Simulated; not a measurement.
# AlBH4O at 3 levels of theory: results, times and hardware

AlBH4O (SMILES B=[O+][AlH3-]) has 7 atoms, and is taken here as neutral and with spin multiplicity 1. A run at the CCSD(T)/def2-TZVPP level (160 basis functions) finished in 11 s, on 2 threads of an Arm Neoverse V2. Every run below took under a minute.

Neighbour distances: Al–O 2.00 Å, B–O 1.20 Å, Al–H 1.60 Å, B–H 1.17 Å. Single points, computed with an electronic-structure code. Hardware for each run: 2 threads of an Arm Neoverse V2.

| Method | Basis | Energy (hartree) | Correlation energy (hartree) | HOMO–LUMO gap (eV) | Dipole (D) | Wall time | Notes |
| --- | --- | --- | --- | --- | --- | --- | --- |
| PBE0 | def2-TZVPD (156 functions) | −344.73533 | – | 5.68 | 6.62 | 2.0 s | also forces |
| CCSD(T) | def2-TZVPP (160 functions) | −344.34346 | −0.46502 | – | – | 11 s | 7 frozen orbitals |

No cost ratio is given, since the runs differ in settings.

Another geometry was used too. Neighbour distances: Al–O 1.90 Å, B–O 1.19 Å, Al–H 1.57 Å, B–H 1.14 Å. Single point, run with an electronic-structure code. Settings: def2-SVP (66 functions); no search from other starts. r²SCAN-D4 took 0.81 s on 2 threads of an Arm Neoverse V2. Result: energy −344.68312 hartree.

The CCSD(T)/def2-TZVPP run was launched with `dft run input.yaml --threads 2 --pin off --max-ram 4350MiB --events-out events.jsonl --progress --plain --runs-dir runs`.

Times are wall-clock times, each measured once on a shared host, where other jobs can slow it. The program was a development build of December 2026, and later builds may differ in speed. Unless noted, its times include a search for a lower state from other starts. Results belong to these settings; their convergence is not shown here.
